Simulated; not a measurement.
# How long does CCSD(T) take for C6H9NO?

C6H9NO (SMILES C=NCC1=C(O)CC1) has 17 atoms, and is taken here as neutral and with spin multiplicity 1. A run at the CCSD(T)/def2-SVP level (157 basis functions) took 2.6 min, on 2 threads of an Intel Xeon at 2.5 GHz (Skylake/Cascade Lake).

Neighbour distances include: C–O 1.34 Å, C–N 1.26 to 1.46 Å, C–C 1.35 to 1.58 Å, O–H 0.98 Å. Single points, computed with an electronic-structure code. Each run used 2 threads of an Intel Xeon at 2.5 GHz (Skylake/Cascade Lake).

| Method | Basis | Energy (hartree) | Correlation energy (hartree) | Wall time | Notes |
| --- | --- | --- | --- | --- | --- |
| MP2 | def2-TZVPP (374 functions) | −363.23571 | −1.41970 | 65 s | 8 frozen orbitals |
| CCSD(T) | def2-SVP (157 functions) | −362.67231 | −1.26438 | 2.6 min | 8 frozen orbitals |

No cost ratio is given, since the runs differ in settings.

Another geometry was used too. Neighbour distances include: C–O 1.35 Å, C–N 1.25 to 1.44 Å, C–C 1.33 to 1.55 Å, O–H 0.97 Å. Single point, computed with an electronic-structure code. Settings: def2-SVP (157 functions); no search from other starts. r²SCAN-D4 took 7.2 s on 2 threads of an Intel Xeon at 2.5 GHz (Skylake/Cascade Lake). Result: energy −363.47440 hartree, HOMO–LUMO gap 3.60 eV.

The CCSD(T)/def2-SVP run was launched with `dft run input.yaml --threads 2 --pin off --max-ram 5220MiB --events-out events.jsonl --progress --plain --runs-dir runs`.

Times are wall-clock times, each measured once on a shared host, where other jobs can slow it. The program was a development build of December 2026, and later builds may differ in speed. Unless noted, its times include a search for a lower state from other starts. The results hold for the settings shown, and need not be converged.
